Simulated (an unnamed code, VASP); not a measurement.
# PBEsol and HSE06 for MgZn15O16

The system is a periodic cell of composition MgZn15O16. A run at the HSE06 level (64 atoms, 1×1×1 k mesh) needed 19 min in VASP, on one NVIDIA H100 GPU and 4 MPI ranks on an AMD EPYC 7R13 (Zen 3).

Cell: 64 atoms, space group Cmmm, edges of 8.524 Å, angles of 90°, 9.68 Å³ per atom. Single point with forces and stress, run with VASP 6.6.1. Settings: plane waves to 520 eV with PAW (Mg, O, Zn); a 1×1×1 k mesh; no spin polarisation. HSE06 (PRECFOCK = Fast) took 19 min on one NVIDIA H100 GPU and 4 MPI ranks on an AMD EPYC 7R13 (Zen 3). Result: gap 2.85 eV, pressure 2.5 GPa, largest force 0.156 eV/Å.

The time of HSE06 includes a first step with PBE, which took 4.2 min. A busy host probably lengthened the run of HSE06.

Starting cell: 64 atoms, space group P1, edges of 8.524 Å, angles of 90°, 9.68 Å³ per atom. Relaxation of the atoms and part of the cell, computed with the unnamed code. Further output: populations. Settings: plane waves to 420 eV with PAW; a 1×1×1 shifted k mesh; no spin polarisation; symmetry off; PBEsol. Result: relaxed volume 9.68 Å³/atom, gap 2.41 eV.

Each step of the HSE06 run was launched with `mpirun -np 4 vasp_gam > vasp.out`.

Each time is the wall time of a single run on a host shared with other jobs, which makes it rough. Other jobs may have used the GPU too. The unnamed code was a development build of December 2026. Gaps are read on the k mesh, which can miss the band edges. The 1×1×1 mesh is coarse, and a denser one would cost more. Results belong to these settings; their convergence is not shown here.
